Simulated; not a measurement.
# Timings for C3H6O2: BLYP, CCSD(T) and more

C3H6O2 (SMILES CC=C(O)O) has 11 atoms, and is taken here as neutral and with spin multiplicity 1. A run at the CCSD(T)/def2-TZVPP level (239 basis functions) finished in 2.0 min, on 4 threads of an Arm Neoverse V1.

Neighbour distances: C–O 1.34 to 1.36 Å, C–C 1.33 to 1.49 Å, O–H 0.96 Å, C–H 1.08 to 1.10 Å. Single points, run with an electronic-structure code. Each run used 4 threads of an Arm Neoverse V1.

| Method | Basis | Energy (hartree) | Correlation energy (hartree) | HOMO–LUMO gap (eV) | Dipole (D) | Wall time | Notes |
| --- | --- | --- | --- | --- | --- | --- | --- |
| BLYP-D4 | def2-TZVPP (239 functions) | −268.40502 | – | 4.44 | – | 1.8 s |  |
| revPBE-D4 | def2-TZVPP (239 functions) | −268.41302 | – | 4.62 | – | 1.8 s |  |
| B97M-V | def2-TZVPP (239 functions) | −268.42831 | – | 5.09 | – | 7.5 s |  |
| r²SCAN-D4 | def2-TZVPP (239 functions) | −268.32866 | – | 5.48 | 1.66 | 3.6 s | also forces |
| HSE06-D4 | def2-TZVPP (239 functions) | −268.16154 | – | 5.91 | – | 2.4 s |  |
| PBE0-D4 | def2-TZVPP (239 functions) | −268.17554 | – | 6.68 | – | 2.1 s |  |
| ωB97X-V | def2-TZVPP (239 functions) | −268.38514 | – | 10.94 | – | 6.0 s |  |
| PBE-QIDH | def2-TZVPP (239 functions) | −268.12949 | – | – | – | 4.9 s | 5 frozen orbitals |
| MP2 | def2-QZVPP (465 functions) | −267.97173 | −1.04543 | – | – | 20 s | 5 frozen orbitals |
| RPA@PBE | def2-TZVPP (239 functions) | −268.39872 | −1.53844 | – | – | 4.4 s | 5 frozen orbitals |
| CCSD(T) | def2-TZVPP (239 functions) | −267.95601 | −1.04212 | – | – | 2.0 min | 5 frozen orbitals |

With matching settings and hardware, PBE-QIDH/def2-TZVPP took about 2.8 times as long as BLYP-D4/def2-TZVPP, RPA@PBE/def2-TZVPP about 2.5 times and CCSD(T)/def2-TZVPP about 70 times. No ratio to BLYP-D4/def2-TZVPP is drawn for r²SCAN-D4/def2-TZVPP or MP2/def2-QZVPP, since the runs differ in settings.

The CCSD(T)/def2-TZVPP run was launched with `dft run in.yaml --threads 4 --pin off --events-out ev --progress --plain --max-ram 10444MiB`.

Times are wall-clock times, each measured once on a host shared with other jobs, which makes it rough. The times of the program are those of a development build of December 2026. Unless noted, its times include a search for a lower state from other starts. The results hold for the settings shown, and need not be converged.
